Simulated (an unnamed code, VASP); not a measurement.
# Timings for CoSn: PBE, HSE06 and more

The system is a crystal of composition CoSn. A run at the HSE06 level (6 atoms, 6×6×4 k mesh) took 27 s in the unnamed code, on 8 threads of an Intel Xeon Platinum 8488C (Sapphire Rapids).

Cell: 6 atoms, space group P6/mmm, edges of 5.219, 5.219 and 4.167 Å, angles of 90°, 90° and 120°, 16.39 Å³ per atom. Single points with forces and stress, run with the unnamed code. Settings: no spin polarisation.

| Method | Basis | k mesh | Gap (eV) | Pressure (GPa) | Wall time | Hardware |
| --- | --- | --- | --- | --- | --- | --- |
| PBEsol | PAW (an earlier set), 420 eV | 3×3×4 | none | 0.2 | 1.7 s | 3 threads, Intel Xeon at 2.3 GHz |
| r²SCAN | PAW (an earlier set), 500 eV | 9×9×8 | none | 1.9 | 19 s | 4 threads, Intel Xeon Platinum 8488C (Sapphire Rapids) |
| HSE06 | PAW (an earlier set), 420 eV | 6×6×4 | none | −0.4 | 27 s | 8 threads, Intel Xeon Platinum 8488C (Sapphire Rapids) |

No ratio to PBEsol is drawn for r²SCAN or HSE06, since the runs differ in hardware and settings.

Starting cell: 6 atoms, space group P6/mmm, edges of 5.246, 5.246 and 4.188 Å, angles of 90°, 90° and 120°, 16.63 Å³ per atom. Relaxations of cell and atoms, run with VASP 6.6.1. Settings: plane waves to 600 eV with PAW (Co, Sn_d); no spin polarisation.

| Method | k mesh | Relaxed volume (Å³/atom) | Gap (eV) |
| --- | --- | --- | --- |
| PBE-D3(BJ) | 9×9×9 | 16.59 | none |
| r²SCAN | 7×7×6 | 16.64 | none |

The HSE06 run was launched with `dft run input.yaml --threads 8 --pin off --max-ram 22528MiB --backend cpu --events-out ev --progress --plain --runs-dir out`.

Each time is the wall time of a single run on a host shared with other jobs, which makes it rough. The times of the unnamed code are those of a development build of December 2026. The 3×3×4 mesh is coarse, and a denser one would cost more. Results belong to these settings; their convergence is not shown here.
